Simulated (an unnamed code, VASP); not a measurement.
# PtAgP at 2 levels of theory: results, times and hardware

The system is a crystal of composition PtAgP. A relaxation of cell and atoms at the r²SCAN+rVV10 level (6 atoms, 12×12×4 k mesh) finished in 3.0 min in the unnamed code, on 2 threads of an Arm Neoverse V2.

Starting cell: 6 atoms, space group P6_3mc, edges of 3.524, 3.524 and 9.452 Å, angles of 90°, 90° and 120°, 16.95 Å³ per atom. Relaxation of cell and atoms, computed with the unnamed code. Settings: plane waves to 500 eV with PAW; a 12×12×4 k mesh; no spin polarisation. r²SCAN+rVV10 took 3.0 min on 2 threads of an Arm Neoverse V2. Result: relaxed volume 17.35 Å³/atom, no gap.

The cell is the same as at the start above. Single point with forces and stress, run with VASP 6.6.1. Settings: plane waves to 500 eV with PAW (Ag, P, Pt); a 9×9×2 k mesh; no spin polarisation; PBEsol, with 1 MPI rank on an AMD EPYC (Zen 5). Result: no gap, pressure 0.0 GPa, largest force 0.022 eV/Å.

The r²SCAN+rVV10 run was launched with `dft run input.yaml --threads 2 --pin off --max-ram 2211MiB --backend cpu --events-out ev --progress --plain --runs-dir out`.

Each time is the wall time of a single run on a shared host, where other jobs can slow it. The unnamed code was a development build of December 2026, and later builds may differ in speed. The results hold for the settings shown, and need not be converged.
